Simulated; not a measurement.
# SiO2: results and run times by method

The system is a periodic cell of composition SiO2. A run at the HSE06 level (162 atoms, 1×1×1 shifted k mesh) took 2.3 min, on one NVIDIA GB300 GPU and 8 threads of an Arm Neoverse V2. Every run below took under five minutes.

Cell: 162 atoms, space group P3_121, edges of 14.852, 14.852 and 10.886 Å, angles of 90°, 90° and 120°, 12.84 Å³ per atom. Single points with forces, populations and analysis of states, computed with an electronic-structure code. Settings: a 1×1×1 shifted k mesh; no spin polarisation; symmetry off.
- PBE (plane waves to 420 eV with PAW): 9.2 s on one NVIDIA H100 GPU and 2 threads of an AMD EPYC 7R13 (Zen 3); gap 6.35 eV, largest force 0.104 eV/Å
- r²SCAN (plane waves to 500 eV with PAW): 14 s on one NVIDIA GB300 GPU and 8 threads of an Arm Neoverse V2; gap 7.01 eV, largest force 0.171 eV/Å
- HSE06 (plane waves to 420 eV with PAW): 2.3 min on one NVIDIA GB300 GPU and 8 threads of an Arm Neoverse V2; gap 8.20 eV, largest force 0.244 eV/Å

No ratio to PBE is drawn for r²SCAN or HSE06, since the runs differ in hardware or settings. The gap is 1.85 eV wider with HSE06 than with PBE.

Times are wall-clock times, each measured once on a shared host, where other jobs can slow it. Other jobs may have used the GPU too. The program was a development build of December 2026, and later builds may differ in speed. Gaps are read on the k mesh, which can miss the band edges. Results belong to these settings; their convergence is not shown here.
